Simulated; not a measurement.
# Timings for C5H5FO2S: HF and r²SCAN

C5H5FO2S (SMILES C=C(S)C1(F)OC=C1O) has 14 atoms, and is taken here as neutral and with spin multiplicity 1. A run at the r²SCAN-D4/def2-SVP level (155 basis functions) took 6.3 s, on 2 threads of an Intel Xeon at 2.5 GHz (Skylake/Cascade Lake).

Neighbour distances include: C–S 1.76 Å, C–F 1.36 Å, C–O 1.34 to 1.43 Å, C–C 1.33 to 1.52 Å. Single points, run with an electronic-structure code. Each one ran with 2 threads of an Intel Xeon at 2.5 GHz (Skylake/Cascade Lake).

| Method | Basis | Energy (hartree) | HOMO–LUMO gap (eV) | Wall time | Notes |
| --- | --- | --- | --- | --- | --- |
| r²SCAN-D4 | def2-SVP (155 functions) | −841.20344 | 4.00 | 6.3 s | no search from other starts |
| HF | STO-3G (54 functions) | −828.70861 | – | 1.2 s |  |

No cost ratio is given, since the runs differ in settings.

The r²SCAN-D4/def2-SVP run was launched with `dft run input.yaml --threads 2 --pin off --max-ram 5220MiB --events-out events.jsonl --progress --plain --runs-dir runs`.

Each time is the wall time of a single run on a host shared with other jobs, which makes it rough. The program was a development build of December 2026, and later builds may differ in speed. Unless noted, its times include a search for a lower state from other starts. Results belong to these settings; their convergence is not shown here.
